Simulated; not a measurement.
# The cost of calculations on BSi2H6

BSi2H6 (SMILES [SiH2]B[SiH3]) has 9 atoms, and is taken here as neutral and with spin multiplicity 2. A run at the CCSD(T)/def2-SVP level (80 basis functions) finished in 7.8 s, on 1 thread of an Intel Xeon Platinum 8259CL (Cascade Lake). Every run below took under a minute.

Neighbour distances: B–Si 1.94 to 2.01 Å, Si–H 1.50 to 1.51 Å, B–H 1.21 Å. Single points, computed with an electronic-structure code. Settings: unrestricted. Each one ran with 1 thread of an Intel Xeon Platinum 8259CL (Cascade Lake).

| Method | Basis | Energy (hartree) | Correlation energy (hartree) | Dipole (D) | Wall time | Notes |
| --- | --- | --- | --- | --- | --- | --- |
| PBE0 | def2-TZVPD (177 functions) | −607.09639 | – | 1.68 | 11 s | also forces |
| MP2 | def2-TZVPP (199 functions) | −606.33592 | −0.33822 | – | 7.5 s | 11 frozen orbitals |
| CCSD(T) | def2-SVP (80 functions) | −606.10903 | −0.34224 | – | 7.8 s | 11 frozen orbitals |

No ratio to PBE0/def2-TZVPD is drawn for MP2/def2-TZVPP or CCSD(T)/def2-SVP, since the runs differ in settings.

Another geometry was used too. Neighbour distances: B–Si 1.88 to 1.96 Å, Si–H 1.47 to 1.48 Å, B–H 1.18 Å. Single point, computed with an electronic-structure code. Settings: def2-SVP (80 functions); unrestricted; no search from other starts. r²SCAN-D4 took 3.6 s on 1 thread of an Intel Xeon Platinum 8259CL (Cascade Lake). Result: energy −607.07819 hartree.

The CCSD(T)/def2-SVP run was launched with `dft run input.yaml --threads 1 --pin off --max-ram 2610MiB --events-out events.jsonl --progress --plain --runs-dir runs`.

Times are wall-clock times, each measured once on a host shared with other jobs, which makes it rough. The program was a development build of December 2026, and later builds may differ in speed. Unless noted, its times include a search for a lower state from other starts. Results belong to these settings; their convergence is not shown here.
